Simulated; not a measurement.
Timings for C4H3BBrCl: HF and r²SCAN

C4H3BBrCl (SMILES ClC1=CBC(Br)=C1) has 10 atoms, and is taken here as neutral and with spin multiplicity 1. A run at the r²SCAN-D4/def2-SVP level (135 basis functions) finished in 3.3 s, on 2 threads of an Intel Xeon Platinum 8259CL (Cascade Lake). Every run below took under ten seconds.

Neighbour distances include: C–Br 1.89 Å, C–Cl 1.70 Å, C–C 1.34 to 1.48 Å, B–C 1.54 to 1.59 Å. Single points, run with an electronic-structure code. Each one ran with 2 threads of an Intel Xeon Platinum 8259CL (Cascade Lake).

Method     Basis                     Energy (hartree)  HOMO–LUMO gap (eV)  Wall time  Notes
r²SCAN-D4  def2-SVP (135 functions)  −3212.64413       1.67                3.3 s      no search from other starts
HF         STO-3G (55 functions)     −3174.91875       –                   0.52 s

No cost ratio is given, since the runs differ in settings.

The r²SCAN-D4/def2-SVP run was launched with:
    dft run input.yaml --threads 2 --pin off --max-ram 5220MiB --events-out events.jsonl --progress --plain --runs-dir runs

Each time is the wall time of a single run on a host shared with other jobs, which makes it rough. The times of the program are those of a development build of December 2026. Unless noted, its times include a search for a lower state from other starts. Results belong to these settings; their convergence is not shown here.
